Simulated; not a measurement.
Timings for Si24O49: PBE, HSE06 and more

The system is a supercell of composition Si24O49. A run at the HSE06 level (73 atoms, 1×1×1 shifted k mesh) needed 30 s, on one NVIDIA H100 GPU and 2 threads of an AMD EPYC 7R13 (Zen 3).

Cell: 73 atoms, edges of 9.902, 9.902 and 10.886 Å, angles of 90°, 90° and 120°, 12.66 Å³ per atom. Single points with forces, populations and analysis of states, computed with an electronic-structure code. Settings: a 1×1×1 shifted k mesh; no spin polarisation; symmetry off.

Method  Basis        Gap (eV)  Largest force (eV/Å)  Wall time  Hardware
LDA     PAW, 420 eV  4.72      0.439                 3.3 s      1 × NVIDIA H100 + 4 threads, AMD EPYC 7R13 (Zen 3)
PBE     PAW, 420 eV  4.89      0.358                 5.4 s      1 × NVIDIA H100 + 4 threads, AMD EPYC 7R13 (Zen 3)
r²SCAN  PAW, 500 eV  5.59      0.256                 5.3 s      1 × NVIDIA H100 + 4 threads, AMD EPYC 7R13 (Zen 3)
HSE06   PAW, 420 eV  7.38      0.793                 30 s       1 × NVIDIA H100 + 2 threads, AMD EPYC 7R13 (Zen 3)
PBE0    PAW, 420 eV  8.18      0.805                 21 s       1 × NVIDIA H100 + 4 threads, AMD EPYC 7R13 (Zen 3)

No ratio to PBE is drawn for r²SCAN, HSE06 or PBE0, because of different hardware or settings or a GPU on a shared host. The gap is 2.49 eV wider with HSE06 than with PBE.

The HSE06 run was launched with:
    dft run in.yaml --threads 2 --pin off --max-ram 20900MiB --runs-dir r --events-out ev --progress --plain --backend cuda --devices 0, --max-vram 18GiB

Times are wall-clock times, each measured once on a shared host, where other jobs can slow it. Other jobs may have used the GPU too. The times of the program are those of a development build of December 2026. Gaps lie between the cell's highest filled and lowest empty level on the k mesh. The 1×1×1 mesh is coarse, and a denser one would cost more. Results belong to these settings; their convergence is not shown here.
